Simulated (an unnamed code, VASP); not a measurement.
# SrIBr: results and run times by method

The system is a crystal of composition SrIBr. A relaxation of cell and atoms at the r²SCAN+rVV10 level (6 atoms, 6×6×4 k mesh) finished in 57 min in VASP, with 1 MPI rank on an AMD EPYC (Zen 5).

Starting cell: 6 atoms, space group P4/nmm, edges of 4.921, 4.921 and 8.246 Å, angles of 90°, 33.28 Å³ per atom. Relaxation of cell and atoms, computed with VASP 6.6.1. Settings: plane waves to 550 eV with PAW (Br, I, Sr_sv); a 6×6×4 k mesh; no spin polarisation. r²SCAN+rVV10 took 57 min with 1 MPI rank on an AMD EPYC (Zen 5). Result: relaxed volume 34.40 Å³/atom, gap 4.22 eV.

The time of r²SCAN+rVV10 includes a first relaxation with PBE, which took 15 min.

Starting cell: 6 atoms, space group P4/nmm, edges of 5.182, 5.182 and 8.610 Å, angles of 90°, 38.54 Å³ per atom. Relaxation of cell and atoms, run with the unnamed code. Settings: plane waves to 420 eV with PAW; a 4×4×4 k mesh; no spin polarisation; PBEsol. Result: relaxed volume 36.83 Å³/atom, gap 2.63 eV.

Each step of the r²SCAN+rVV10 run was launched with `mpirun -np 1 vasp_std > vasp.out`.

Each time is the wall time of a single run on a shared host, where other jobs can slow it. The unnamed code was a development build of December 2026. Gaps are read on the k mesh, which can miss the band edges. Results belong to these settings; their convergence is not shown here.
